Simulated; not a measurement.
# The cost of calculations on C4H7ClO2S

C4H7ClO2S (SMILES CC=C(Cl)OS(C)=O) has 15 atoms, and is taken here as neutral and with spin multiplicity 1. A run at the CCSD(T)/def2-SVP level (155 basis functions) needed 44 s, on 4 threads of an Arm Neoverse V2. Every run below took under a minute.

Neighbour distances include: S–O 1.48 to 1.79 Å, C–Cl 1.76 Å, C–S 1.81 Å, C–O 1.35 Å. Single points, computed with an electronic-structure code. Each run used 4 threads of an Arm Neoverse V2.

| Method | Basis | Energy (hartree) | Correlation energy (hartree) | Wall time | Notes |
| --- | --- | --- | --- | --- | --- |
| MP2 | def2-TZVPP (368 functions) | −1163.89423 | −1.52464 | 14 s | 16 frozen orbitals |
| CCSD(T) | def2-SVP (155 functions) | −1162.99015 | −1.30852 | 44 s | 16 frozen orbitals |

No cost ratio is given, since the runs differ in settings.

Another geometry was used too. Neighbour distances include: S–O 1.44 to 1.72 Å, C–Cl 1.75 Å, C–S 1.84 Å, C–O 1.34 Å. Single point, run with an electronic-structure code. Settings: def2-SVP (155 functions); no search from other starts. r²SCAN-D4 took 2.1 s on 4 threads of an Arm Neoverse V2. Result: energy −1164.67724 hartree.

The CCSD(T)/def2-SVP run was launched with `dft run input.yaml --threads 4 --pin off --max-ram 7830MiB --events-out events.jsonl --progress --plain --runs-dir runs`.

Times are wall-clock times, each measured once on a shared host, where other jobs can slow it. The program was a development build of December 2026, and later builds may differ in speed. Unless noted, its times include a search for a lower state from other starts. Results belong to these settings; their convergence is not shown here.
